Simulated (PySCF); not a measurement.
# C3H8BFO: results and run times by method

C3H8BFO (SMILES CC(C)OBF) has 14 atoms, and is taken here as neutral and with spin multiplicity 1. An NMR calculation at the B3LYP/pcSseg-1 level (142 basis functions) needed 9.7 s in PySCF, on 1 thread of an Arm Neoverse V2. Every run below took under a minute.

Neighbour distances include: C–O 1.43 Å, B–F 1.33 Å, B–O 1.34 Å, C–C 1.51 to 1.52 Å. NMR calculations, computed with PySCF 2.14.0 (with in-house routines). Settings: pcSseg-1 (142 functions); density fitting. Hardware for each run: 1 thread of an Arm Neoverse V2.
- LDA: 13 s; mean C shielding 140.1 ppm, mean H shielding 28.75 ppm, HOMO–LUMO gap 7.04 eV
- PBE: 16 s; mean C shielding 139.8 ppm, mean H shielding 29.14 ppm, HOMO–LUMO gap 7.18 eV
- B3LYP: 9.7 s; mean C shielding 139.1 ppm, mean H shielding 29.36 ppm, HOMO–LUMO gap 9.19 eV
- LC-ωPBE: 19 s; mean C shielding 150.4 ppm, mean H shielding 29.33 ppm, HOMO–LUMO gap 14.90 eV
- PBE0: 10 s; mean C shielding 145.3 ppm, mean H shielding 29.25 ppm, HOMO–LUMO gap 9.70 eV

At the same numerical settings on the same kind of machine, PBE0 took about 0.63 times as long as PBE. A ratio under one can come from fewer iterations or a quieter host.

Each time is the wall time of a single run on a host shared with other jobs, which makes it rough. Results belong to these settings; their convergence is not shown here.
